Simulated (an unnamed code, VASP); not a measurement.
KGaCl4 at 2 levels of theory: results, times and hardware

The system is a crystal of composition KGaCl4. A relaxation of cell and atoms at the r²SCAN+rVV10 level (6 atoms, 4×4×6 k mesh) finished in 57 s in the unnamed code, on 2 threads of an AMD EPYC 7R13 (Zen 3).

Starting cell: 6 atoms, space group Cmmm, edges of 6.648, 6.648 and 3.714 Å, angles of 90°, 90° and 92.1°, 27.33 Å³ per atom. Relaxation of cell and atoms, computed with the unnamed code. Settings: plane waves to 500 eV with PAW; a 4×4×6 k mesh; no spin polarisation. r²SCAN+rVV10 took 57 s on 2 threads of an AMD EPYC 7R13 (Zen 3). Result: relaxed volume 26.87 Å³/atom, gap 3.20 eV.

The cell is the same as at the start above. Single point with forces and stress, run with VASP 6.6.1. Settings: plane waves to 500 eV with PAW (Cl, Ga_d, K_sv); a 4×4×6 k mesh; no spin polarisation; PBEsol with 1 MPI rank on an AMD EPYC (Zen 5). Result: gap 2.61 eV, pressure 0.0 GPa, largest force 0.021 eV/Å.

The r²SCAN+rVV10 run was launched with:
    dft run input.yaml --threads 2 --pin off --max-ram 29491MiB --backend cpu --events-out ev --progress --plain --runs-dir out

Each time is the wall time of a single run on a host shared with other jobs, which makes it rough. The unnamed code was a development build of December 2026, and later builds may differ in speed. Gaps are read on the k mesh, which can miss the band edges. Results belong to these settings; their convergence is not shown here.
